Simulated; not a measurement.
# LuN at 6 levels of theory: results, times and hardware

The system is a crystal of composition LuN. A run at the HSE06 level (4 atoms, 6×6×4 k mesh) took 2.2 min, on 2 threads of an Arm Neoverse V1. Every run below took under ten minutes.

Cell: 4 atoms, space group P6_3/mmc, edges of 3.896, 3.896 and 4.739 Å, angles of 90°, 90° and 120°, 15.57 Å³ per atom. Single points with forces and stress, computed with an electronic-structure code. Settings: a 6×6×4 k mesh; no spin polarisation.

| Method | Basis | Gap (eV) | Pressure (GPa) | Wall time | Hardware | Notes |
| --- | --- | --- | --- | --- | --- | --- |
| PBE | PAW, 420 eV | 0.42 | 2.6 | 2.1 s | 4 threads, Arm Neoverse N1 | also fields on a grid |
| r²SCAN | PAW, 500 eV | 0.78 | 0.0 | 4.9 s | 2 threads, Arm Neoverse V1 |  |
| HF | PAW, 420 eV | 8.33 | 13.4 | 2.7 min | 2 threads, Arm Neoverse V1 | also bands on a path and fields on a grid |
| HSE06 | PAW, 420 eV | 1.50 | 2.0 | 2.2 min | 2 threads, Arm Neoverse V1 | also bands on a path |
| PBE0 | PAW, 420 eV | 2.17 | 2.1 | 2.2 min | 2 threads, Arm Neoverse V1 | also bands on a path |

No ratio to PBE is drawn for r²SCAN, HSE06 or PBE0, since the runs differ in hardware and settings. From PBE to HSE06 the gap goes from 0.42 to 1.50 eV.

The starting cell is the same as above. Relaxation of cell and atoms, computed with an electronic-structure code. Settings: plane waves to 420 eV with PAW; a 6×6×4 k mesh; no spin polarisation. HSE06 took 5.5 min on 2 threads of an Arm Neoverse V1. Result: relaxed volume 15.78 Å³/atom, gap 1.53 eV.

Starting cell: 4 atoms, space group P6_3/mmc, edges of 3.919, 3.919 and 4.766 Å, angles of 90°, 90° and 120°, 15.85 Å³ per atom. Relaxations of cell and atoms, computed with an electronic-structure code. Settings: a 12×12×6 k mesh; no spin polarisation. Each run used 2 threads of an Arm Neoverse V1.

| Method | Basis | Relaxed volume (Å³/atom) | Gap (eV) | Wall time | Notes |
| --- | --- | --- | --- | --- | --- |
| LDA | PAW, 420 eV | 14.86 | 0.13 | 67 s |  |
| r²SCAN | PAW, 500 eV | 15.57 | 0.78 | 1.8 min | also fields on a grid |

No ratio is drawn from the two times, since the runs differ in settings.

The HSE06 (single point) run was launched with `dft run input.yaml --threads 2 --pin off --max-ram 2211MiB --backend cpu --events-out ev --progress --plain --runs-dir out`.

Times are wall-clock times, each measured once on a shared host, where other jobs can slow it. The program was a development build of December 2026, and later builds may differ in speed. Gaps are read on the k mesh, which can miss the band edges. The results hold for the settings shown, and need not be converged.
